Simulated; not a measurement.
Timings for GeSiNH: PBE, CCSDT(Q) and more

GeSiNH has 4 atoms, and is taken here as neutral and with spin multiplicity 1. A run at the CCSDT(Q)/cc-pVDZ level (64 basis functions) finished in 45 s, on 1 thread of an Arm Neoverse V1. Every run below took under a minute.

Neighbour distances: Ge–N 1.71 Å, Si–N 1.64 Å, Si–H 1.50 Å. Single points, run with an electronic-structure code. Each run used 1 thread of an Arm Neoverse V1.

Method         Basis                   Energy (hartree)  Correlation energy (hartree)  Dipole (D)  Wall time  Notes
PBE            cc-pVDZ (64 functions)  −2421.24222       –                             –           8.0 s      unrestricted
r²SCAN         cc-pVDZ (64 functions)  −2421.69175       –                             1.96        17 s       unrestricted; also forces
HF             cc-pVDZ (64 functions)  −2419.24209       –                             –           11 s       unrestricted
B3LYP          cc-pVDZ (64 functions)  −2421.83071       –                             –           6.5 s      unrestricted
HSE06          cc-pVDZ (64 functions)  −2421.30294       –                             –           15 s       unrestricted
ωB97X-V        cc-pVDZ (64 functions)  −2421.49218       –                             –           21 s       unrestricted
B2PLYP         cc-pVDZ (64 functions)  −2421.17431       –                             –           16 s       20 frozen orbitals; unrestricted
MP2            6-31G (53 functions)    −2419.06796       −0.19767                      –           5.0 s      20 frozen orbitals; unrestricted
RPA@PBE        cc-pVDZ (64 functions)  −2419.73886       −0.54562                      –           15 s       20 frozen orbitals; unrestricted
MRCISD+Q(8,8)  cc-pVDZ (64 functions)  −2419.60237       –                             –           20 s       frozen core
CCSD(T)        cc-pVDZ (64 functions)  −2419.60505       −0.36830                      –           12 s       20 frozen orbitals; also forces
CCSDT(Q)       cc-pVDZ (64 functions)  −2419.60826       −0.37151                      –           45 s       20 frozen orbitals

With matching settings and hardware, CCSDT(Q)/cc-pVDZ took about 2.2 times as long as MRCISD+Q(8,8)/cc-pVDZ. No ratio to MRCISD+Q(8,8)/cc-pVDZ is drawn for CCSD(T)/cc-pVDZ, since the runs differ in settings. ⟨S²⟩ of the unrestricted determinant reaches 0.69, against 0.00 for a pure spin state. CCSDT(Q)/cc-pVDZ lies 3.21 millihartree below CCSD(T)/cc-pVDZ.

The CCSDT(Q)/cc-pVDZ run was launched with:
    dft run in.yaml --threads 1 --pin off --events-out ev --progress --plain --max-ram 2393MiB

Each time is the wall time of a single run on a host shared with other jobs, which makes it rough. The program was a development build of December 2026, and later builds may differ in speed. Unless noted, its times include a search for a lower state from other starts. The results hold for the settings shown, and need not be converged.
